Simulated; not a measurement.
The cost of calculations on C10H8CrO4

C10H8CrO4 has 23 atoms, and is taken here with a charge of −1 and with spin multiplicity 2. A run at the PBE0-D4/def2-SVP level (267 basis functions) finished in 62 s, on 4 threads of an Arm Neoverse N1. Every run below took under five minutes.

Neighbour distances: Cr–C 1.83 to 2.27 Å, C–O 1.17 to 1.42 Å, C–C 1.42 to 1.43 Å, C–H 1.10 to 1.11 Å. Single points, computed with an electronic-structure code. Settings: def2-SVP (267 functions); unrestricted; no search from other starts. Each run used 4 threads of an Arm Neoverse N1.

Method     Energy (hartree)  Wall time  Notes
PBE-D4     −1729.71975       29 s       started from an earlier run
r²SCAN-D4  −1730.30329       64 s       started from an earlier run
PBE0-D4    −1729.68176       62 s

No ratio to PBE-D4 is drawn for r²SCAN-D4 or PBE0-D4, because of different settings or a start from an earlier run. The highest filled level lies above zero in at least one run, where the extra charge is then held only by the finite basis.

The PBE0-D4 run was launched with:
    dft run in.yaml --threads 4 --pin off --events-out ev --progress --plain --max-ram 9574MiB

Times are wall-clock times, each measured once on a host shared with other jobs, which makes it rough. The program was a development build of December 2026, and later builds may differ in speed. Results belong to these settings; their convergence is not shown here.
